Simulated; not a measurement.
# Timings for Hf2Hg: PBE and r²SCAN

The system is a crystal of composition Hf2Hg. A relaxation of cell and atoms at the r²SCAN level (3 atoms, 6×6×6 k mesh) needed 31 s, on 1 thread of an Arm Neoverse V2.

Starting cell: 3 atoms, space group Fm-3m, edges of 4.483 Å, angles of 60°, 21.24 Å³ per atom. Relaxations of cell and atoms, computed with an electronic-structure code. Settings: a 6×6×6 k mesh; no spin polarisation. Each one ran with 1 thread of an Arm Neoverse V2.

| Method | Basis | Relaxed volume (Å³/atom) | Gap (eV) | Wall time |
| --- | --- | --- | --- | --- |
| PBE | PAW, 420 eV | 24.70 | none | 12 s |
| r²SCAN | PAW, 500 eV | 24.39 | none | 31 s |

No ratio is drawn from the two times, since the runs differ in settings.

The r²SCAN run was launched with `dft run input.yaml --threads 1 --pin off --max-ram 3072MiB --backend cpu --events-out ev --progress --plain --runs-dir out`.

Each time is the wall time of a single run on a shared host, where other jobs can slow it. The times of the program are those of a development build of December 2026. Results belong to these settings; their convergence is not shown here.
